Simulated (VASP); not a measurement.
# The cost of calculations on NaScSi2O6

The system is a crystal of composition NaScSi2O6. A run at the r²SCAN level (20 atoms, 3×3×4 k mesh) needed 18 min in VASP, with 1 MPI rank on an Intel Xeon Platinum 8488C (Sapphire Rapids).

Cell: 20 atoms, space group C2/c, edges of 6.778, 6.778 and 5.421 Å, angles of 102.9°, 102.9° and 85°, 11.82 Å³ per atom. Single points with forces, stress and field gradients, run with VASP 6.6.1. Settings: a 3×3×4 k mesh; no spin polarisation.
- PBE (plane waves to 520 eV with PAW (Na_pv, O, Sc_sv, Si)): 5.0 min with 1 MPI rank on an Intel Xeon Platinum 8559C (Emerald Rapids); gap 4.96 eV, pressure 0.0 GPa, largest force 0.009 eV/Å
- r²SCAN (plane waves to 580 eV with PAW (Na_pv, O, Sc_sv, Si)): 18 min with 1 MPI rank on an Intel Xeon Platinum 8488C (Sapphire Rapids); gap 5.57 eV, pressure −5.1 GPa, largest force 0.394 eV/Å

No cost ratio is given, since the runs differ in hardware and settings. The time of r²SCAN includes a first step with PBE, which took 5.3 min.

Each step of the r²SCAN run was launched with `mpirun -np 1 vasp_std > vasp.out`.

Each time is the wall time of a single run on a host shared with other jobs, which makes it rough. Gaps are read on the k mesh, which can miss the band edges. Results belong to these settings; their convergence is not shown here.
